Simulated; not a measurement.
# The cost of calculations on PI2

The system is a crystal of composition PI2. A relaxation of cell and atoms at the r²SCAN+rVV10 level (6 atoms, 4×4×6 k mesh) finished in 2.6 min, on 2 threads of an Arm Neoverse V1. Every run below took under five minutes.

Starting cell: 6 atoms, space group P4_2/mnm, edges of 7.064, 7.061 and 3.797 Å, angles of 90°, 31.56 Å³ per atom. Relaxation of cell and atoms, run with an electronic-structure code. Settings: plane waves to 500 eV with PAW; a 4×4×6 k mesh; no spin polarisation. r²SCAN+rVV10 took 2.6 min on 2 threads of an Arm Neoverse V1. Result: relaxed volume 32.94 Å³/atom, no gap.

Starting cell: 6 atoms, space group Pnnm, edges of 7.093, 7.232 and 4.723 Å, angles of 90°, 40.37 Å³ per atom. Relaxation of cell and atoms, run with an electronic-structure code. Settings: plane waves to 420 eV with PAW; a 4×4×4 k mesh; no spin polarisation. PBEsol took 86 s on 2 threads of an Arm Neoverse V1. Result: relaxed volume 31.56 Å³/atom, no gap.

The r²SCAN+rVV10 run was launched with `dft run input.yaml --threads 2 --pin off --max-ram 2211MiB --backend cpu --events-out ev --progress --plain --runs-dir out`.

Each time is the wall time of a single run on a host shared with other jobs, which makes it rough. The times of the program are those of a development build of December 2026. The results hold for the settings shown, and need not be converged.
